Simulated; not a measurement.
# Ta24N39H at 3 levels of theory: results, times and hardware

The system is a supercell of composition Ta24N39H with a charge of −1 per cell. A run at the HSE06 level (64 atoms, 1×1×1 shifted k mesh) finished in 66 s, on one NVIDIA H100 GPU and 4 threads of an AMD EPYC 7R13 (Zen 3), building on an earlier run. Every run below took under five minutes.

Cell: 64 atoms, edges of 7.755, 10.212 and 10.235 Å, angles of 90°, 12.67 Å³ per atom. Single points with forces, run with an electronic-structure code. Settings: a 1×1×1 shifted k mesh; spin-polarised; total moment held. Each run used one NVIDIA H100 GPU and 4 threads of an AMD EPYC 7R13 (Zen 3).
- PBEsol (plane waves to 550 eV with PAW (an earlier set)): 3.1 s; gap 0.09 eV, largest force 0.014 eV/Å, net moment 1.00 μB
- r²SCAN (plane waves to 500 eV with PAW (an earlier set)): 15 s; gap 0.16 eV, largest force 0.246 eV/Å, net moment 1.00 μB
- HSE06 (plane waves to 420 eV with PAW (an earlier set); started from an earlier run; also populations, field gradients and analysis of states): 66 s; gap 0.53 eV, largest force 0.368 eV/Å, net moment 1.00 μB

No ratio to PBEsol is drawn for r²SCAN or HSE06, since the runs differ in settings. At one k point in this cell, the results of HSE06 may be off.

Times are wall-clock times, each measured once on a shared host, where other jobs can slow it. Other jobs may have used the GPU too. The program was a development build of December 2026, and later builds may differ in speed. With spin, its times can include a search for a lower state. Gaps lie between the cell's highest filled and lowest empty level on the k mesh. The 1×1×1 mesh is coarse, and a denser one would cost more. Results belong to these settings; their convergence is not shown here.
